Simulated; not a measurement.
Te2Se3 at 8 levels of theory: results, times and hardware

Te2Se3 has 5 atoms, and is taken here as neutral and with spin multiplicity 5, which need not be its ground state. A run at the MP2/def2-TZVP level (244 basis functions) took 73 s, on 4 threads of an Intel Xeon at 2.5 GHz, building on an earlier run. Every run below took under five minutes.

Neighbour distances: Te–Se 2.51 to 2.69 Å, Se–Se 2.79 Å. Single points, run with an electronic-structure code. Settings: unrestricted; no search from other starts; started from an earlier run. Each one ran with 4 threads of an Intel Xeon at 2.5 GHz.

Method     Basis                      Energy (hartree)  Correlation energy (hartree)  Wall time  Notes
PBE-D4     def2-TZVP (244 functions)  −7739.69895       –                             12 s       core potential
r²SCAN-D4  def2-TZVP (244 functions)  −7740.94043       –                             31 s       core potential
HF         STO-3G (108 functions)     −20214.93896      –                             26 s
LC-ωPBE    def2-TZVP (244 functions)  −7739.76205       –                             49 s       core potential
PBE0-D4    def2-TZVP (244 functions)  −7739.93139       –                             32 s       core potential
ωB97M-V    def2-TZVP (244 functions)  −7740.26338       –                             1.8 min    core potential
PBE-QIDH   def2-TZVP (244 functions)  −7738.61879       –                             72 s       35 frozen orbitals; core potential
MP2        def2-TZVP (244 functions)  −7735.24235       −1.70468                      73 s       35 frozen orbitals; core potential

No ratio to PBE-D4/def2-TZVP is drawn for the higher levels, because of a start from an earlier run.

The MP2/def2-TZVP run was launched with:
    dft run in.yaml --threads 4 --pin off --events-out ev --progress --plain --max-ram 8704MiB

Times are wall-clock times, each measured once on a host shared with other jobs, which makes it rough. The program was a development build of December 2026, and later builds may differ in speed. Results belong to these settings; their convergence is not shown here.
